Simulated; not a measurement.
# CH2GaOS: results and run times by method

CH2GaOS has 6 atoms, and is taken here with a charge of +1 and with spin multiplicity 1. A run at the r²SCAN-D4/def2-SVP level (88 basis functions) finished in 0.85 s, on 2 threads of an Intel Xeon Platinum 8488C (Sapphire Rapids). Every run below took under ten seconds.

Neighbour distances: Ga–O 2.29 Å, C–S 1.52 Å, C–O 1.19 Å. No bond of normal length joins CGaOS, H and H, which come within 0.83 Å. Single points, computed with an electronic-structure code. Each run used 2 threads of an Intel Xeon Platinum 8488C (Sapphire Rapids).

| Method | Basis | Energy (hartree) | HOMO–LUMO gap (eV) | Wall time | Notes |
| --- | --- | --- | --- | --- | --- |
| r²SCAN-D4 | def2-SVP (88 functions) | −2436.76110 | 4.72 | 0.85 s | no search from other starts |
| HF | STO-3G (39 functions) | −2406.17642 | – | 3.0 s |  |

No cost ratio is given, since the runs differ in settings.

The r²SCAN-D4/def2-SVP run was launched with `dft run input.yaml --threads 2 --pin off --max-ram 4350MiB --events-out events.jsonl --progress --plain --runs-dir runs`.

Each time is the wall time of a single run on a host shared with other jobs, which makes it rough. The times of the program are those of a development build of December 2026. Unless noted, its times include a search for a lower state from other starts. Results belong to these settings; their convergence is not shown here.
